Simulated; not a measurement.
# C4H9GeOP: results and run times by method

C4H9GeOP (SMILES C=C1C[O][GeH]([PH2])[CH2]1) has 16 atoms, and is taken here as neutral and with spin multiplicity 1. A run at the CCSD(T)/def2-SVP level (165 basis functions) finished in 74 s, on 4 threads of an Arm Neoverse V1.

Neighbour distances include: Ge–P 2.34 Å, Ge–O 1.81 Å, Ge–C 1.98 Å, C–O 1.42 Å. Single points, computed with an electronic-structure code. Hardware for each run: 4 threads of an Arm Neoverse V1.
- MP2 (def2-TZVPP, 371 functions; 19 frozen orbitals): 17 s; energy −2649.08187 hartree, correlation energy −1.30451 hartree
- CCSD(T) (def2-SVP, 165 functions; 19 frozen orbitals): 74 s; energy −2648.30344 hartree, correlation energy −1.17499 hartree

No ratio is drawn from the two times, since the runs differ in settings.

Another geometry was used too. Neighbour distances include: Ge–P 2.32 Å, Ge–O 1.79 Å, Ge–C 2.00 Å, C–O 1.41 Å. Single point, run with an electronic-structure code. Settings: def2-SVP (165 functions); no search from other starts. r²SCAN-D4 took 2.8 s on 4 threads of an Arm Neoverse V1. Result: energy −2650.70562 hartree.

The CCSD(T)/def2-SVP run was launched with `dft run input.yaml --threads 4 --pin off --max-ram 7830MiB --events-out events.jsonl --progress --plain --runs-dir runs`.

Each time is the wall time of a single run on a shared host, where other jobs can slow it. The times of the program are those of a development build of December 2026. Unless noted, its times include a search for a lower state from other starts. The results hold for the settings shown, and need not be converged.
